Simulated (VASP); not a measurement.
# AcS2 at 3 levels of theory: results, times and hardware

The system is a crystal of composition AcS2. A run at the HSE06 level (3 atoms, 6×6×6 k mesh) needed 42 min in VASP, with 4 MPI ranks on an AMD EPYC 7R13 (Zen 3).

Cell: 3 atoms, space group Fm-3m, edges of 4.987 Å, angles of 60°, 29.23 Å³ per atom. Single points, computed with VASP 6.6.1. Settings: no spin polarisation.

| Method | Basis | k mesh | Gap (eV) | Pressure (GPa) | Wall time | Hardware |
| --- | --- | --- | --- | --- | --- | --- |
| PBE | PAW (Ac, S), 500 eV | 8×8×8 | none | −0.1 | 87 s | 1 MPI rank, Intel Xeon Platinum 8259CL (Cascade Lake) |
| r²SCAN | PAW (Ac, S), 800 eV | 8×8×8 | none | 0.0 | 5.5 min | 1 MPI rank, Intel Xeon |
| HSE06 | PAW (Ac, S), 400 eV | 6×6×6 | none | −0.8 | 42 min | 4 MPI ranks, AMD EPYC 7R13 (Zen 3) |

No ratio to PBE is drawn for r²SCAN or HSE06, since the runs differ in hardware and settings. The times of r²SCAN and HSE06 include a first step with PBE, which took 83 s and 13 s.

Each step of the HSE06 run was launched with `mpirun -np 4 vasp_std > vasp.out`.

Times are wall-clock times, each measured once on a host shared with other jobs, which makes it rough. The results hold for the settings shown, and need not be converged.
